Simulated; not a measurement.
# The cost of calculations on C3H7CuSe

C3H7CuSe has 12 atoms, and is taken here with a charge of −1 and with spin multiplicity 2. A run at the PBE0-D4/def2-TZVPD level (279 basis functions) needed 22 s, on 4 threads of an Arm Neoverse V2. Every run below took under a minute.

Neighbour distances include: Cu–Se 2.24 Å, C–Se 1.99 Å, Cu–C 2.04 Å, C–C 1.39 Å. Single points, computed with an electronic-structure code. Settings: def2-TZVPD (279 functions); unrestricted; no search from other starts. Hardware for each run: 4 threads of an Arm Neoverse V2.

| Method | Energy (hartree) | Wall time | Notes |
| --- | --- | --- | --- |
| PBE-D4 | −4159.93425 | 12 s | started from an earlier run |
| r²SCAN-D4 | −4160.59773 | 22 s | started from an earlier run |
| PBE0-D4 | −4160.01694 | 22 s |  |

No ratio to PBE-D4 is drawn for r²SCAN-D4 or PBE0-D4, because of different settings or a start from an earlier run. The highest filled level lies above zero in at least one run, where the extra charge is then held only by the finite basis.

The PBE0-D4 run was launched with `dft run in.yaml --threads 4 --pin off --events-out ev --progress --plain --max-ram 4787MiB`.

Each time is the wall time of a single run on a host shared with other jobs, which makes it rough. The program was a development build of December 2026, and later builds may differ in speed. Results belong to these settings; their convergence is not shown here.
